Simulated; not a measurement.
The cost of calculations on KI

KI has 2 atoms, and is taken here with a charge of −1 and with spin multiplicity 2. A run at the CCSDT/3-21G level (50 basis functions) finished in 16 s, on 1 thread of an Arm Neoverse N1.

Neighbour distances: K–I 3.27 Å. Single points, run with an electronic-structure code. Settings: unrestricted; core potential. Hardware for each run: 2 threads of an Arm Neoverse V1.

Method     Basis                     Energy (hartree)  Wall time  Notes
LDA        def2-TZVPPD               −895.58894        2.1 s
PBE-D4     def2-TZVPPD               −897.51181        4.0 s
r²SCAN-D4  def2-TZVPPD               −897.82262        10 s
B3LYP-D4   def2-TZVPPD               −897.85835        6.4 s
PBE0-D4    def2-SVPD (62 functions)  −897.50572        5.6 s
ωB97M-V    def2-TZVPPD               −897.69353        11 s
B2PLYP     def2-TZVPPD               −897.42707        4.4 s      9 frozen orbitals

No ratio to PBE-D4/def2-TZVPPD is drawn for the higher levels, because of different settings or searches for a lower state.

Another geometry was used too. Neighbour distances: K–I 3.05 Å. Single points, run with an electronic-structure code. Settings: 3-21G (50 functions); unrestricted. Each run used 1 thread of an Arm Neoverse N1.

Method   Energy (hartree)  Correlation energy (hartree)  Wall time  Notes
MP2      −7484.12634       −0.02554                      2.0 s      23 frozen orbitals
CCSD(T)  −7484.13212       −0.03131                      3.3 s      23 frozen orbitals
CCSDT    −7484.13218       −0.03137                      16 s       23 frozen orbitals

No ratio to MP2 is drawn for CCSD(T) or CCSDT, because of searches for a lower state.

The CCSDT/3-21G run was launched with:
    dft run molecule.yaml --threads 1 --pin off --max-ram 3480MiB --events-out events.jsonl --progress --plain --runs-dir runs

Each time is the wall time of a single run on a shared host, where other jobs can slow it. The times of the program are those of a development build of December 2026. Unless noted, its times include a search for a lower state from other starts. Results belong to these settings; their convergence is not shown here.
